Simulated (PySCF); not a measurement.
# What KT3 and PBE0 cost for C2H10OSi3

C2H10OSi3 (SMILES [SiH3]C=C[SiH2]O[SiH3]) has 16 atoms, and is taken here as neutral and with spin multiplicity 1. An NMR calculation at the PBE0/6-311+G(2d,p) level (246 basis functions) needed 44 s in PySCF, on 1 thread of an Arm Neoverse N1. Every run below took under a minute.

Neighbour distances include: Si–O 1.62 Å, Si–C 1.88 Å, C–C 1.33 Å, Si–H 1.46 to 1.47 Å. NMR calculations, computed with PySCF 2.14.0 (with in-house routines). Settings: density fitting. Hardware for each run: 1 thread of an Arm Neoverse N1.

| Method | Basis | Mean C shielding (ppm) | Mean H shielding (ppm) | HOMO–LUMO gap (eV) | Wall time | Notes |
| --- | --- | --- | --- | --- | --- | --- |
| KT3 | pcSseg-1 (173 functions) | 42.6 | 26.53 | 4.95 | 45 s |  |
| PBE0 | 6-311+G(2d,p) (246 functions) | 34.7 | 26.37 | 6.86 | 44 s | also field gradients |

No cost ratio is given, since the runs differ in settings.

Each time is the wall time of a single run on a shared host, where other jobs can slow it. Results belong to these settings; their convergence is not shown here.
